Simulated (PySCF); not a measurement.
# How long does PBE0 take for C5H8OSi?

C5H8OSi (SMILES [SiH3]OC1=CC=CC1) has 15 atoms, and is taken here as neutral and with spin multiplicity 1. An NMR calculation at the PBE0/pcSseg-1 level (166 basis functions) finished in 22 s in PySCF, on 1 thread of an Intel Xeon Platinum 8488C (Sapphire Rapids). Every run below took under a minute.

Neighbour distances include: Si–O 1.63 Å, C–O 1.34 Å, C–C 1.34 to 1.50 Å, Si–H 1.45 to 1.47 Å. NMR calculations, computed with PySCF 2.14.0 (with in-house routines). Settings: pcSseg-1 (166 functions); density fitting.

| Method | Mean C shielding (ppm) | Mean H shielding (ppm) | HOMO–LUMO gap (eV) | Wall time | Hardware | Notes |
| --- | --- | --- | --- | --- | --- | --- |
| revPBE | 67.6 | 26.80 | 3.55 | 33 s | 1 thread, Arm Neoverse V1 |  |
| PBE0 | 68.6 | 26.78 | 5.50 | 22 s | 1 thread, Intel Xeon Platinum 8488C (Sapphire Rapids) | also field gradients |

No cost ratio is given, since the runs differ in hardware and settings.

Times are wall-clock times, each measured once on a shared host, where other jobs can slow it. Results belong to these settings; their convergence is not shown here.
